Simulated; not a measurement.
# What HF and r²SCAN cost for GeSiH5TeF

GeSiH5TeF (SMILES [F][GeH]([SiH3])[TeH]) has 9 atoms, and is taken here as neutral and with spin multiplicity 1. A run at the r²SCAN-D4/def2-SVP level (115 basis functions) finished in 1.2 s, on 2 threads of an Intel Xeon 6975P-C (Granite Rapids). Every run below took under ten seconds.

Neighbour distances include: Ge–Te 2.54 Å, Ge–Si 2.38 Å, Ge–F 1.81 Å, Te–H 1.64 Å. Single points, computed with an electronic-structure code. Each one ran with 2 threads of an Intel Xeon 6975P-C (Granite Rapids).
- r²SCAN-D4 (def2-SVP, 115 functions; no search from other starts; core potential): 1.2 s; energy −2737.00121 hartree, HOMO–LUMO gap 3.61 eV
- HF (STO-3G, 64 functions): 0.44 s; energy −8985.48899 hartree

No cost ratio is given, since the runs differ in settings.

The r²SCAN-D4/def2-SVP run was launched with `dft run input.yaml --threads 2 --pin off --max-ram 4350MiB --events-out events.jsonl --progress --plain --runs-dir runs`.

Times are wall-clock times, each measured once on a host shared with other jobs, which makes it rough. The times of the program are those of a development build of December 2026. Unless noted, its times include a search for a lower state from other starts. Results belong to these settings; their convergence is not shown here.
